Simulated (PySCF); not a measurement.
# How long does PBE0 take for C2H8Ge2O?

C2H8Ge2O (SMILES C=[CH][GeH2][O][GeH3]) has 13 atoms, and is taken here as neutral and with spin multiplicity 1. An NMR calculation at the PBE0/pcSseg-1 level (173 basis functions) finished in 22 s in PySCF, on 1 thread of an Arm Neoverse V1.

Neighbour distances include: Ge–O 1.73 to 1.76 Å, Ge–C 1.95 Å, C–C 1.32 Å, Ge–H 1.50 to 1.51 Å. NMR calculations, run with PySCF 2.14.0 (with in-house routines). Settings: density fitting. Hardware for each run: 1 thread of an Arm Neoverse V1.
- B97-2 (6-311G**, 190 functions): 25 s; mean C shielding 51.8 ppm, mean H shielding 26.36 ppm, HOMO–LUMO gap 6.90 eV
- PBE0 (pcSseg-1, 173 functions; continuum solvent, chloroform): 22 s; mean C shielding 43.0 ppm, mean H shielding 25.99 ppm, HOMO–LUMO gap 7.33 eV

No ratio is drawn from the two times, since the runs differ in settings.

Times are wall-clock times, each measured once on a host shared with other jobs, which makes it rough. The results hold for the settings shown, and need not be converged.
